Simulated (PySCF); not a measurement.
# C2H7BF2O at 5 levels of theory: results, times and hardware

C2H7BF2O (SMILES C[O+]([BH2-]F)CF) has 13 atoms, and is taken here as neutral and with spin multiplicity 1. An NMR calculation at the B3LYP/pcSseg-1 level (137 basis functions) needed 11 s in PySCF, on 1 thread of an Arm Neoverse V2. Every run below took under a minute.

Neighbour distances include: C–F 1.35 Å, C–O 1.41 to 1.43 Å, B–F 1.38 Å, B–O 1.70 Å. NMR calculations, computed with PySCF 2.14.0 (with in-house routines). Settings: pcSseg-1 (137 functions); density fitting. Hardware for each run: 1 thread of an Arm Neoverse V2.
- BP86: 14 s; mean C shielding 94.4 ppm, mean H shielding 26.90 ppm, HOMO–LUMO gap 6.96 eV
- PBE: 15 s; mean C shielding 94.9 ppm, mean H shielding 26.83 ppm, HOMO–LUMO gap 6.84 eV
- B3LYP: 11 s; mean C shielding 95.7 ppm, mean H shielding 27.14 ppm, HOMO–LUMO gap 8.74 eV
- PBE0: 12 s; mean C shielding 102.0 ppm, mean H shielding 27.03 ppm, HOMO–LUMO gap 9.29 eV
- WP04: 12 s; mean C shielding 87.9 ppm, mean H shielding 27.54 ppm, HOMO–LUMO gap 8.89 eV

With matching settings and hardware, B3LYP took about 0.73 times as long as PBE. A ratio under one can come from fewer iterations or a quieter host. No ratio to PBE is drawn for PBE0 or WP04, because of possibly different loads on the hosts.

Times are wall-clock times, each measured once on a shared host, where other jobs can slow it. Results belong to these settings; their convergence is not shown here.
